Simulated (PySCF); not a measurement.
Timings for CH5ClGe: RPA@PBE and G₀W₀@PBE0

The system is CH5ClGe in a periodic box. A run at the G₀W₀@PBE0 level (8 atoms, 1×1×1 k mesh) needed 54 s in PySCF, on 2 threads of an Intel Xeon at 2.5 GHz (Skylake/Cascade Lake), building on an earlier run. Every run below took under five minutes.

Cell: 8 atoms, edges of 12.000, 13.000 and 13.000 Å, angles of 90°. Single points, run with PySCF 2.14.0. Settings: Gaussian basis def2-svp (all-electron); a 1×1×1 k mesh; no spin polarisation; integrals read from an earlier run. Each run used 2 threads of an Intel Xeon at 2.5 GHz (Skylake/Cascade Lake).

Method     Gap (eV)  Correlation energy (eV/atom)  Wall time  Notes
RPA@PBE    –         −2.755                        91 s       15 frozen bands; time includes a second solve with a finite-size correction
G₀W₀@PBE0  13.18     –                             54 s       15 frozen bands

No ratio is drawn from the two times, because of a start from an earlier run. The 13.18 eV of G₀W₀@PBE0 is a quasiparticle gap; its starting point has 8.78 eV.

The G₀W₀@PBE0 run was launched with:
    OMP_NUM_THREADS=2 python -u run.py > log

Each time is the wall time of a single run on a shared host, where other jobs can slow it. Gaps lie between the cell's highest filled and lowest empty level on the k mesh. Results belong to these settings; their convergence is not shown here.
